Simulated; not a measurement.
# How long does r²SCAN take for Li2MgGeTe4?

The system is a crystal of composition Li2MgGeTe4. A run at the r²SCAN level (8 atoms, 6×6×6 k mesh) finished in 41 s, on 2 threads of an Arm Neoverse V1. Every run below took under five minutes.

Cell: 8 atoms, space group I-42m, edges of 7.723 Å, angles of 132.2°, 132.2° and 69.9°, 30.96 Å³ per atom. Single points with forces and stress, computed with an electronic-structure code. Settings: a 6×6×6 k mesh; no spin polarisation. Hardware for each run: 2 threads of an Arm Neoverse V1.

| Method | Basis | Gap (eV) | Pressure (GPa) | Largest force (eV/Å) | Wall time | Notes |
| --- | --- | --- | --- | --- | --- | --- |
| PBE | PAW, 420 eV | 0.93 | 0.8 | 0.204 | 27 s | also bands on a path |
| r²SCAN | PAW, 500 eV | 1.22 | 0.0 | 0.005 | 41 s |  |

No ratio is drawn from the two times, since the runs differ in settings.

Starting cell: 8 atoms, space group I-42m, edges of 7.620 Å, angles of 131.8°, 131.8° and 70.6°, 30.14 Å³ per atom. Relaxation of cell and atoms, computed with an electronic-structure code. Further output: fields on a grid. Settings: plane waves to 500 eV with PAW; a 6×6×6 k mesh; no spin polarisation. r²SCAN+rVV10 took 2.3 min on 4 threads of an Arm Neoverse V1. Result: relaxed volume 30.41 Å³/atom, gap 1.22 eV.

The r²SCAN run was launched with `dft run input.yaml --threads 2 --pin off --max-ram 3686MiB --backend cpu --events-out ev --progress --plain --runs-dir out`.

Each time is the wall time of a single run on a host shared with other jobs, which makes it rough. The program was a development build of December 2026, and later builds may differ in speed. Gaps are read on the k mesh, which can miss the band edges. The results hold for the settings shown, and need not be converged.
